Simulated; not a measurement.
# C2H6BBe at 2 levels of theory: results, times and hardware

C2H6BBe has 10 atoms, and is taken here as neutral and with spin multiplicity 2. A run at the r²SCAN-D4/def2-SVP level (81 basis functions) took 4.8 s, on 1 thread of an Arm Neoverse V1.

Neighbour distances include: C–C 1.51 Å, B–C 1.45 Å, Be–C 1.92 Å, Be–B 1.80 Å. Single points, run with an electronic-structure code. Settings: unrestricted. Each run used 1 thread of an Arm Neoverse V1.
- r²SCAN-D4 (def2-SVP, 81 functions; no search from other starts): 4.8 s; energy −119.14711 hartree
- HF (STO-3G, 26 functions): 0.24 s; energy −117.00163 hartree

No cost ratio is given, since the runs differ in settings.

The r²SCAN-D4/def2-SVP run was launched with `dft run input.yaml --threads 1 --pin off --max-ram 2610MiB --events-out events.jsonl --progress --plain --runs-dir runs`.

Times are wall-clock times, each measured once on a shared host, where other jobs can slow it. The program was a development build of December 2026, and later builds may differ in speed. Unless noted, its times include a search for a lower state from other starts. Results belong to these settings; their convergence is not shown here.
